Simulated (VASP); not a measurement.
# Cd5Zn3Ge8P16: results and run times by method

The system is a periodic cell of composition Cd5Zn3Ge8P16. A run at the HSE06 level (64 atoms, 1×1×1 k mesh) needed 8.8 min in VASP, on one NVIDIA H100 GPU and 1 MPI rank on an AMD EPYC 7R13 (Zen 3).

Cell: 64 atoms, space group P1, edges of 11.194, 11.201 and 10.813 Å, angles of 90°, 21.18 Å³ per atom. Single points with forces, stress and fields on a grid, run with VASP 6.6.1. Settings: no spin polarisation.

| Method | Basis | k mesh | Gap (eV) | Pressure (GPa) | Largest force (eV/Å) | Wall time | Hardware | Notes |
| --- | --- | --- | --- | --- | --- | --- | --- | --- |
| PBEsol | PAW (Cd, Ge_d, P, Zn), 550 eV | 1×1×1 shifted | 1.42 | 0.1 | 0.049 | 15 min | 1 MPI rank, Intel Xeon (Emerald Rapids) | symmetry off |
| HSE06 | PAW (Cd, Ge_d, P, Zn), 520 eV | 1×1×1 | 1.91 | 1.6 | 0.581 | 8.8 min | 1 × NVIDIA H100 + 1 MPI rank, AMD EPYC 7R13 (Zen 3) | PRECFOCK = Fast |

No ratio is drawn from the two times, since the runs differ in hardware and settings. The time of HSE06 includes a first step with PBE, which took 88 s.

Each step of the HSE06 run was launched with `mpirun -np 1 vasp_gam > vasp.out`.

Times are wall-clock times, each measured once on a shared host, where other jobs can slow it. Other jobs may have used the GPU too. Gaps are read on the k mesh, which can miss the band edges. Results belong to these settings; their convergence is not shown here.
